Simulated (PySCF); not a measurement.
# C5H4F2 at 5 levels of theory: results, times and hardware

C5H4F2 (SMILES C#CC(F)=CCF) has 11 atoms, and is taken here as neutral and with spin multiplicity 1. An NMR calculation at the B3LYP/pcSseg-1 level (139 basis functions) finished in 11 s in PySCF, on 1 thread of an Arm Neoverse V2.

Neighbour distances: C–F 1.33 to 1.37 Å, C–C 1.21 to 1.49 Å, C–H 1.08 to 1.11 Å. NMR calculations, run with PySCF 2.14.0 (with in-house routines). Settings: pcSseg-1 (139 functions); density fitting. Hardware for each run: 1 thread of an Arm Neoverse V2.
- KT3: 14 s; mean C shielding 85.6 ppm, mean H shielding 26.41 ppm, HOMO–LUMO gap 4.15 eV
- PBE: 15 s; mean C shielding 75.3 ppm, mean H shielding 26.23 ppm, HOMO–LUMO gap 4.09 eV
- B3LYP: 11 s; mean C shielding 74.1 ppm, mean H shielding 26.46 ppm, HOMO–LUMO gap 5.70 eV
- CAM-B3LYP: 14 s; mean C shielding 75.8 ppm, mean H shielding 26.38 ppm, HOMO–LUMO gap 8.50 eV
- LC-ωPBE: 17 s; mean C shielding 80.7 ppm, mean H shielding 26.39 ppm, HOMO–LUMO gap 10.92 eV

With matching settings and hardware, B3LYP took about 0.71 times as long as PBE. A ratio under one can come from fewer iterations or a quieter host.

Each time is the wall time of a single run on a host shared with other jobs, which makes it rough. Results belong to these settings; their convergence is not shown here.
